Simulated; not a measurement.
# CH3F2InS at 3 levels of theory: results, times and hardware

CH3F2InS (SMILES FC[S][InH][F]) has 8 atoms, and is taken here as neutral and with spin multiplicity 1. A run at the CCSD(T)/def2-SVP level (101 basis functions) finished in 12 s, on 2 threads of an Arm Neoverse V2. Every run below took under a minute.

Neighbour distances include: In–S 2.44 Å, In–F 1.96 Å, C–S 1.81 Å, C–F 1.41 Å. Single points, computed with an electronic-structure code. Settings: core potential. Each one ran with 2 threads of an Arm Neoverse V2.

| Method | Basis | Energy (hartree) | Correlation energy (hartree) | Wall time | Notes |
| --- | --- | --- | --- | --- | --- |
| MP2 | def2-TZVPP (227 functions) | −826.51980 | −1.12851 | 6.0 s | 12 frozen orbitals |
| CCSD(T) | def2-SVP (101 functions) | −825.72605 | −0.78023 | 12 s | 12 frozen orbitals |

No ratio is drawn from the two times, since the runs differ in settings.

Another geometry was used too. Neighbour distances include: In–S 2.44 Å, In–F 1.96 Å, C–S 1.83 Å, C–F 1.38 Å. Single point, computed with an electronic-structure code. Settings: def2-SVP (101 functions); no search from other starts; core potential. r²SCAN-D4 took 1.9 s on 2 threads of an Arm Neoverse V2. Result: energy −827.57674 hartree, HOMO–LUMO gap 4.31 eV.

The CCSD(T)/def2-SVP run was launched with `dft run input.yaml --threads 2 --pin off --max-ram 5220MiB --events-out events.jsonl --progress --plain --runs-dir runs`.

Times are wall-clock times, each measured once on a host shared with other jobs, which makes it rough. The times of the program are those of a development build of December 2026. Unless noted, its times include a search for a lower state from other starts. Results belong to these settings; their convergence is not shown here.
